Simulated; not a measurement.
# How long does r²SCAN take for C5H3N?

C5H3N (SMILES C=C1C=C1C#N) has 9 atoms, and is taken here as neutral and with spin multiplicity 1. A run at the r²SCAN-D4/def2-SVP level (99 basis functions) finished in 1.5 s, on 2 threads of an Intel Xeon at 2.7 GHz. Every run below took under ten seconds.

Neighbour distances: C–N 1.15 Å, C–C 1.31 to 1.48 Å, C–H 1.06 to 1.08 Å. Single points, run with an electronic-structure code. Hardware for each run: 2 threads of an Intel Xeon at 2.7 GHz.
- r²SCAN-D4 (def2-SVP, 99 functions; no search from other starts): 1.5 s; energy −246.61193 hartree
- HF (STO-3G, 33 functions): 0.18 s; energy −242.30819 hartree

No ratio is drawn from the two times, since the runs differ in settings.

The r²SCAN-D4/def2-SVP run was launched with `dft run input.yaml --threads 2 --pin off --max-ram 4350MiB --events-out events.jsonl --progress --plain --runs-dir runs`.

Times are wall-clock times, each measured once on a shared host, where other jobs can slow it. The program was a development build of December 2026, and later builds may differ in speed. Unless noted, its times include a search for a lower state from other starts. The results hold for the settings shown, and need not be converged.
